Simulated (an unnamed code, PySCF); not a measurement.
# How long does CCSD(T) take for C5H11Al?

C5H11Al has 17 atoms, and is taken here as neutral and with spin multiplicity 1. A run at the CCSD(T)/def2-SVP level (143 basis functions) needed 73 s in the unnamed code, on 2 threads of an AMD EPYC (Zen 3).

Neighbour distances: Al–C 1.99 to 2.19 Å, C–C 1.42 to 1.53 Å, Al–H 1.60 Å, C–H 1.10 to 1.11 Å. Single points, computed with the unnamed code. Hardware for each run: 2 threads of an AMD EPYC (Zen 3).
- MP2 (def2-TZVPP, 351 functions; 10 frozen orbitals): 35 s; energy −438.65228 hartree, correlation energy −0.95135 hartree
- CCSD(T) (def2-SVP, 143 functions; 10 frozen orbitals): 73 s; energy −438.28587 hartree, correlation energy −0.88217 hartree

No cost ratio is given, since the runs differ in settings.

Another geometry was used too. Neighbour distances: Al–C 1.97 to 2.37 Å, C–C 1.38 to 1.53 Å, Al–H 1.59 Å, C–H 1.09 to 1.11 Å. NMR calculation, computed with PySCF 2.14.0 (with in-house routines). Settings: pcSseg-1 (164 functions); density fitting; ωB97X-D. Result: mean C shielding 126.7 ppm, mean H shielding 29.05 ppm, HOMO–LUMO gap 9.65 eV.

The CCSD(T)/def2-SVP run was launched with `dft run input.yaml --threads 2 --pin off --max-ram 5220MiB --events-out events.jsonl --progress --plain --runs-dir runs`.

Each time is the wall time of a single run on a shared host, where other jobs can slow it. The times of the unnamed code are those of a development build of December 2026. Unless noted, its times include a search for a lower state from other starts. Results belong to these settings; their convergence is not shown here.
